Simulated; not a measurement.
# C4H5Li: results and run times by method

C4H5Li has 10 atoms, and is taken here as neutral and with spin multiplicity 1. A run at the CCSD(T)/def2-SVP level (90 basis functions) needed 5.7 s, on 2 threads of an Arm Neoverse V1. Every run below took under ten seconds.

Neighbour distances: C–C 1.28 to 1.51 Å, Li–C 1.98 to 2.35 Å, C–H 1.09 to 1.10 Å. Single points, run with an electronic-structure code. Hardware for each run: 2 threads of an Arm Neoverse V1.

| Method | Basis | Energy (hartree) | Correlation energy (hartree) | Wall time | Notes |
| --- | --- | --- | --- | --- | --- |
| MP2 | def2-TZVPP (213 functions) | −162.51472 | −0.69700 | 4.5 s | 4 frozen orbitals |
| CCSD(T) | def2-SVP (90 functions) | −162.25027 | −0.60982 | 5.7 s | 4 frozen orbitals |

No cost ratio is given, since the runs differ in settings.

The CCSD(T)/def2-SVP run was launched with `dft run input.yaml --threads 2 --pin off --max-ram 4350MiB --events-out events.jsonl --progress --plain --runs-dir runs`.

Times are wall-clock times, each measured once on a host shared with other jobs, which makes it rough. The program was a development build of December 2026, and later builds may differ in speed. Unless noted, its times include a search for a lower state from other starts. Results belong to these settings; their convergence is not shown here.
